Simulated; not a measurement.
# Timings for GeSi3H: HF and r²SCAN

GeSi3H (SMILES [Si]#[Si][SiH]=[Ge]) has 5 atoms, and is taken here as neutral and with spin multiplicity 2. A run at the r²SCAN-D4/def2-SVP level (91 basis functions) took 7.2 s, on 2 threads of an AMD EPYC 7R43 (Zen 3). Every run below took under a minute.

Neighbour distances: Ge–Si 2.25 Å, Si–Si 2.16 to 2.26 Å, Si–H 1.55 Å. Single points, computed with an electronic-structure code. Settings: unrestricted. Each run used 2 threads of an AMD EPYC 7R43 (Zen 3).

| Method | Basis | Energy (hartree) | Wall time | Notes |
| --- | --- | --- | --- | --- |
| r²SCAN-D4 | def2-SVP (91 functions) | −2945.30648 | 7.2 s | no search from other starts |
| HF | STO-3G (46 functions) | −2908.87717 | 17 s |  |

No ratio is drawn from the two times, since the runs differ in settings. ⟨S²⟩ of the unrestricted determinant reaches 2.18, against 0.75 for a pure spin state.

The r²SCAN-D4/def2-SVP run was launched with `dft run input.yaml --threads 2 --pin off --max-ram 4350MiB --events-out events.jsonl --progress --plain --runs-dir runs`.

Times are wall-clock times, each measured once on a shared host, where other jobs can slow it. The times of the program are those of a development build of December 2026. Unless noted, its times include a search for a lower state from other starts. Results belong to these settings; their convergence is not shown here.
